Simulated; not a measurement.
# The cost of calculations on CHAgS

CHAgS (SMILES S=[CH][Ag]) has 4 atoms, and is taken here as neutral and with spin multiplicity 3, which need not be its ground state. A run at the PBE0/def2-TZVPD level (132 basis functions) needed 20 s, on 1 thread of an Arm Neoverse V1. Every run below took under a minute.

Neighbour distances: Ag–C 2.10 Å, C–S 1.62 Å, C–H 1.11 Å. Single point, computed with an electronic-structure code. Settings: def2-TZVPD (132 functions); unrestricted; core potential. PBE0 took 20 s on 1 thread of an Arm Neoverse V1. Result: energy −583.62467 hartree.

Another geometry was used too. Neighbour distances: Ag–C 2.10 Å, C–S 1.63 Å, C–H 1.10 Å. Single point, run with an electronic-structure code. Settings: def2-SVP (68 functions); unrestricted; no search from other starts; core potential. r²SCAN-D4 took 4.5 s on 1 thread of an Arm Neoverse V1. Result: energy −583.59947 hartree.

The PBE0/def2-TZVPD run was launched with `dft run input.yaml --threads 1 --pin off --max-ram 2610MiB --events-out events.jsonl --progress --plain --runs-dir runs`.

Each time is the wall time of a single run on a shared host, where other jobs can slow it. The program was a development build of December 2026, and later builds may differ in speed. Unless noted, its times include a search for a lower state from other starts. The results hold for the settings shown, and need not be converged.
